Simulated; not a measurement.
# Timings for BSiN2H3: r²SCAN, CCSD(T) and more

BSiN2H3 (SMILES N1[BH-]2[NH+]=[Si]12) has 7 atoms, and is taken here as neutral and with spin multiplicity 1. A run at the CCSD(T)/def2-TZVP level (148 basis functions) finished in 50 s, on 1 thread of an Intel Xeon at 2.5 GHz (Skylake/Cascade Lake). Every run below took under a minute.

Neighbour distances include: Si–N 1.77 Å, B–Si 2.25 Å, B–N 1.44 Å, N–H 1.01 Å. Single points, run with an electronic-structure code. Hardware for each run: 1 thread of an Intel Xeon at 2.5 GHz (Skylake/Cascade Lake).

| Method | Basis | Energy (hartree) | Correlation energy (hartree) | HOMO–LUMO gap (eV) | Dipole (D) | Wall time | Notes |
| --- | --- | --- | --- | --- | --- | --- | --- |
| PBE0 | def2-TZVPD (181 functions) | −425.49765 | – | 5.06 | 0.41 | 14 s | also forces |
| CCSD(T) | def2-TZVP (148 functions) | −425.04588 | −0.64822 | – | – | 50 s | 8 frozen orbitals |

No cost ratio is given, since the runs differ in settings.

Another geometry was used too. Neighbour distances include: Si–N 1.77 Å, B–Si 2.32 Å, B–N 1.43 Å, N–H 1.00 Å. Single point, computed with an electronic-structure code. Settings: def2-SVP (75 functions); no search from other starts. r²SCAN-D4 took 3.6 s on 1 thread of an Intel Xeon at 2.5 GHz (Skylake/Cascade Lake). Result: energy −425.41074 hartree.

The CCSD(T)/def2-TZVP run was launched with `dft run input.yaml --threads 1 --pin off --max-ram 2610MiB --events-out events.jsonl --progress --plain --runs-dir runs`.

Times are wall-clock times, each measured once on a shared host, where other jobs can slow it. The program was a development build of December 2026, and later builds may differ in speed. Unless noted, its times include a search for a lower state from other starts. Results belong to these settings; their convergence is not shown here.
